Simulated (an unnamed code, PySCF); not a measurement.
# The cost of calculations on BSiH4OCl3

BSiH4OCl3 (SMILES [SiH3][OH+][B-](Cl)(Cl)Cl) has 10 atoms, and is taken here as neutral and with spin multiplicity 1. A run at the CCSD(T)/def2-TZVPP level (286 basis functions) took 94 s in the unnamed code, on 4 threads of an AMD EPYC 9R45 (Zen 5).

Neighbour distances include: Si–O 1.73 Å, B–Cl 1.81 to 1.83 Å, B–O 1.59 Å, Si–H 1.47 to 1.48 Å. Single points, computed with the unnamed code. Hardware for each run: 4 threads of an AMD EPYC 9R45 (Zen 5).

| Method | Basis | Energy (hartree) | Correlation energy (hartree) | HOMO–LUMO gap (eV) | Dipole (D) | Wall time | Notes |
| --- | --- | --- | --- | --- | --- | --- | --- |
| LDA | def2-TZVPP (286 functions) | −1766.37686 | – | 4.70 | – | 1.4 s |  |
| BLYP-D4 | def2-TZVPP (286 functions) | −1772.80286 | – | 4.75 | – | 1.1 s |  |
| B97M-V | def2-TZVPP (286 functions) | −1772.38711 | – | 5.44 | – | 3.8 s |  |
| r²SCAN-D4 | def2-TZVPP (286 functions) | −1772.66265 | – | 5.57 | 5.28 | 2.9 s | also forces |
| HSE06-D4 | def2-TZVPP (286 functions) | −1772.11050 | – | 6.30 | – | 2.0 s |  |
| PBE0-D4 | def2-TZVPP (286 functions) | −1772.14626 | – | 7.08 | – | 2.4 s |  |
| ωB97X-V | def2-TZVPP (286 functions) | −1772.55164 | – | 11.52 | – | 3.9 s |  |
| PBE-QIDH | def2-TZVPP (286 functions) | −1771.79537 | – | – | – | 2.9 s | 22 frozen orbitals |
| MP2 | def2-QZVPP (514 functions) | −1770.76224 | −1.14896 | – | – | 10 s | 22 frozen orbitals |
| RPA@PBE | def2-TZVPP (286 functions) | −1771.21713 | −1.73166 | – | – | 2.4 s | 22 frozen orbitals |
| CCSD(T) | def2-TZVPP (286 functions) | −1770.72600 | −1.16453 | – | – | 94 s | 22 frozen orbitals |

At the same numerical settings on the same kind of machine, PBE-QIDH/def2-TZVPP took about 2.1 times as long as LDA/def2-TZVPP, RPA@PBE/def2-TZVPP about 1.7 times and CCSD(T)/def2-TZVPP about 67 times. No ratio to LDA/def2-TZVPP is drawn for r²SCAN-D4/def2-TZVPP or MP2/def2-QZVPP, since the runs differ in settings.

Another geometry was used too. Neighbour distances include: B–Cl 1.81 to 1.83 Å, Si–O 1.73 Å, B–O 1.59 Å, Si–H 1.47 to 1.48 Å. Single points, run with PySCF 2.14.0. Settings: density fitting. Each run used 2 threads of an AMD EPYC 9R45 (Zen 5).

| Method | Basis | Energy (hartree) | Correlation energy (hartree) | HOMO–LUMO gap (eV) | Dipole (D) | Notes |
| --- | --- | --- | --- | --- | --- | --- |
| PBE-D4 | def2-TZVPP (286 functions) | −1771.99714 | – | 4.81 | 5.11 |  |
| r²SCAN-D4 | def2-TZVPP (286 functions) | −1772.66291 | – | 5.57 | 5.28 |  |
| PBE0-D4 | def2-TZVPP (286 functions) | −1772.14630 | – | 7.08 | 5.34 |  |
| PBE-QIDH | def2-TZVPP (286 functions) | −1771.79522 | – | – | – | 22 frozen orbitals |
| MP2 | def2-TZVPP (286 functions) | −1770.61410 | −1.05282 | – | – | 22 frozen orbitals |
| CCSD(T) | def2-TZVP (234 functions) | −1770.70511 | −1.14592 | – | – | 22 frozen orbitals |

The CCSD(T)/def2-TZVPP run was launched with `dft run in.yaml --threads 4 --pin off --events-out ev --progress --plain --max-ram 11315MiB`.

Times are wall-clock times, each measured once on a host shared with other jobs, which makes it rough. The unnamed code was a development build of December 2026, and later builds may differ in speed. Unless noted, its times include a search for a lower state from other starts. Results belong to these settings; their convergence is not shown here.
